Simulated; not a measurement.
# The cost of calculations on C2H3Cl3Ge

C2H3Cl3Ge (SMILES C=[CH][Ge]([Cl])([Cl])[Cl]) has 9 atoms, and is taken here as neutral and with spin multiplicity 1. A run at the CCSD(T)/def2-TZVPP level (278 basis functions) finished in 9.9 min, on 4 threads of an Arm Neoverse V1.

Neighbour distances: Ge–Cl 2.13 Å, Ge–C 1.92 Å, C–C 1.33 Å, C–H 1.09 Å. Single points, run with an electronic-structure code. Each run used 4 threads of an Arm Neoverse V1.

| Method | Basis | Energy (hartree) | Correlation energy (hartree) | HOMO–LUMO gap (eV) | Dipole (D) | Wall time | Notes |
| --- | --- | --- | --- | --- | --- | --- | --- |
| LDA | def2-TZVPP (278 functions) | −3527.46790 | – | 5.26 | – | 4.8 s |  |
| revPBE-D4 | def2-TZVPP (278 functions) | −3535.39924 | – | 5.38 | – | 6.5 s |  |
| B97M-V | def2-TZVPP (278 functions) | −3535.07178 | – | 5.90 | – | 21 s |  |
| r²SCAN-D4 | def2-TZVPP (278 functions) | −3535.66927 | – | 5.81 | 2.87 | 13 s | also forces |
| HSE06-D4 | def2-TZVPP (278 functions) | −3534.98354 | – | 6.77 | – | 14 s |  |
| PBE0-D4 | def2-TZVPP (278 functions) | −3535.01077 | – | 7.55 | – | 8.5 s |  |
| r²SCANh-D4 | def2-TZVPP (278 functions) | −3535.65411 | – | 6.62 | – | 15 s |  |
| PBE-QIDH | def2-TZVPP (278 functions) | −3534.41495 | – | – | – | 13 s | 26 frozen orbitals |
| MP2 | def2-QZVPP (503 functions) | −3533.09692 | −1.47010 | – | – | 54 s | 26 frozen orbitals |
| RPA@PBE | def2-TZVPP (278 functions) | −3533.27068 | −1.81022 | – | – | 10 s | 26 frozen orbitals |
| CCSD(T) | def2-TZVPP (278 functions) | −3532.78101 | −1.23687 | – | – | 9.9 min | 26 frozen orbitals |

With matching settings and hardware, PBE-QIDH/def2-TZVPP took about 2.6 times as long as LDA/def2-TZVPP, RPA@PBE/def2-TZVPP about 2.1 times and CCSD(T)/def2-TZVPP about 130 times. No ratio to LDA/def2-TZVPP is drawn for r²SCAN-D4/def2-TZVPP or MP2/def2-QZVPP, since the runs differ in settings.

The CCSD(T)/def2-TZVPP run was launched with `dft run in.yaml --threads 4 --pin off --events-out ev --progress --plain --max-ram 11315MiB`.

Each time is the wall time of a single run on a host shared with other jobs, which makes it rough. The program was a development build of December 2026, and later builds may differ in speed. Unless noted, its times include a search for a lower state from other starts. Results belong to these settings; their convergence is not shown here.
